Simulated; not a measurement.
# Timings for SiSbH3: r²SCAN, CCSD(T) and more

SiSbH3 (SMILES [SiH][SbH2]) has 5 atoms, and is taken here as neutral and with spin multiplicity 1. A run at the CCSD(T)/def2-TZVPP level (134 basis functions) finished in 60 s, on 1 thread of an AMD EPYC (Zen 3).

Neighbour distances: Si–Sb 2.56 Å, Sb–H 1.70 to 1.71 Å, Si–H 1.50 Å. Single points, run with an electronic-structure code. Each one ran with 1 thread of an AMD EPYC (Zen 3).

| Method | Basis | Energy (hartree) | HOMO–LUMO gap (eV) | Wall time | Notes |
| --- | --- | --- | --- | --- | --- |
| r²SCAN-D4 | def2-SVP (59 functions) | −531.43313 | 1.57 | 3.3 s | no search from other starts; core potential |
| HF | STO-3G (39 functions) | −6538.63581 | – | 0.98 s |  |

No ratio is drawn from the two times, since the runs differ in settings.

Another geometry was used too. Neighbour distances: Si–Sb 2.59 Å, Sb–H 1.71 Å, Si–H 1.54 Å. Single point, computed with an electronic-structure code. Settings: def2-TZVPP (134 functions); core potential. CCSD(T) (9 frozen orbitals) took 60 s on 1 thread of an AMD EPYC (Zen 3). Result: energy −530.37746 hartree, correlation energy −0.49934 hartree.

The CCSD(T)/def2-TZVPP run was launched with `dft run input.yaml --threads 1 --pin off --max-ram 2610MiB --events-out events.jsonl --progress --plain --runs-dir runs`.

Each time is the wall time of a single run on a host shared with other jobs, which makes it rough. The program was a development build of December 2026, and later builds may differ in speed. Unless noted, its times include a search for a lower state from other starts. Results belong to these settings; their convergence is not shown here.
